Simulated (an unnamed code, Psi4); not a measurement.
# InSiH7O at 13 levels of theory: results, times and hardware

InSiH7O (SMILES [SiH3][OH+][InH3-]) has 10 atoms, and is taken here as neutral and with spin multiplicity 1. A run at the CCSD(T)/def2-TZVPP level (221 basis functions) finished in 66 s in the unnamed code, on 4 threads of an Arm Neoverse V2.

Neighbour distances include: In–O 2.44 Å, Si–O 1.68 Å, In–H 1.73 Å, Si–H 1.48 Å. Single points, computed with the unnamed code. Settings: core potential. Each one ran with 4 threads of an Arm Neoverse V2.

| Method | Basis | Energy (hartree) | Correlation energy (hartree) | HOMO–LUMO gap (eV) | Dipole (D) | Wall time | Notes |
| --- | --- | --- | --- | --- | --- | --- | --- |
| LDA | def2-TZVPP (221 functions) | −557.01311 | – | 4.29 | – | 1.4 s |  |
| BLYP-D4 | def2-TZVPP (221 functions) | −559.04151 | – | 4.46 | – | 1.6 s |  |
| B97M-V | def2-TZVPP (221 functions) | −559.01802 | – | 4.95 | – | 6.0 s |  |
| r²SCAN-D4 | def2-TZVPP (221 functions) | −559.10946 | – | 5.16 | 3.19 | 3.2 s | also forces |
| HSE06-D4 | def2-TZVPP (221 functions) | −558.88336 | – | 5.69 | – | 1.9 s |  |
| PBE0-D4 | def2-TZVPP (221 functions) | −558.89643 | – | 6.45 | – | 1.8 s |  |
| r²SCAN0-D4 | def2-TZVPP (221 functions) | −559.06238 | – | 6.89 | – | 3.3 s |  |
| PBE-QIDH | def2-TZVPP (221 functions) | −558.59665 | – | – | – | 3.4 s | 10 frozen orbitals |
| MP2 | def2-QZVPP (419 functions) | −558.05801 | −0.90611 | – | – | 11 s | 10 frozen orbitals |
| RPA@PBE | def2-TZVPP (221 functions) | −558.21357 | −1.13164 | – | – | 3.6 s | 10 frozen orbitals |
| CCSD(T) | def2-TZVPP (221 functions) | −557.88133 | −0.74440 | – | – | 66 s | 10 frozen orbitals |

With matching settings and hardware, PBE-QIDH/def2-TZVPP took about 2.4 times as long as LDA/def2-TZVPP, RPA@PBE/def2-TZVPP about 2.5 times and CCSD(T)/def2-TZVPP about 46 times. No ratio to LDA/def2-TZVPP is drawn for r²SCAN-D4/def2-TZVPP or MP2/def2-QZVPP, since the runs differ in settings.

Neighbour distances include: In–O 2.44 Å, Si–O 1.68 Å, In–H 1.73 Å, Si–H 1.48 Å. Single points, computed with Psi4 1.11. Settings: density fitting; core potential. Each one ran with 2 threads of an AMD EPYC 7R43 (Zen 3).

| Method | Basis | Energy (hartree) | Correlation energy (hartree) | HOMO–LUMO gap (eV) | Dipole (D) | Notes |
| --- | --- | --- | --- | --- | --- | --- |
| PBE-D4 | def2-TZVPP (221 functions) | −558.85938 | – | 4.46 | 3.17 |  |
| r²SCAN-D4 | def2-TZVPP (221 functions) | −559.10973 | – | 5.16 | 3.20 |  |
| ωB97M-V | def2-TZVPP (221 functions) | −558.98667 | – | 10.17 | 3.21 |  |
| MP2 | def2-QZVPP (419 functions) | −558.05768 | −0.90584 | – | – | 10 frozen orbitals; density fitting for correlation |
| CCSD(T) | def2-TZVPP (221 functions) | −557.88159 | −0.74468 | – | – | 10 frozen orbitals; density fitting for correlation |

No ratio to PBE-D4/def2-TZVPP is drawn for the higher levels, since the runs differ in settings.

The CCSD(T)/def2-TZVPP (unnamed code) run was launched with `dft run in.yaml --threads 4 --pin off --events-out ev --progress --plain --max-ram 10444MiB`.

Each time is the wall time of a single run on a host shared with other jobs, which makes it rough. The unnamed code was a development build of December 2026, and later builds may differ in speed. Unless noted, its times include a search for a lower state from other starts. The results hold for the settings shown, and need not be converged.
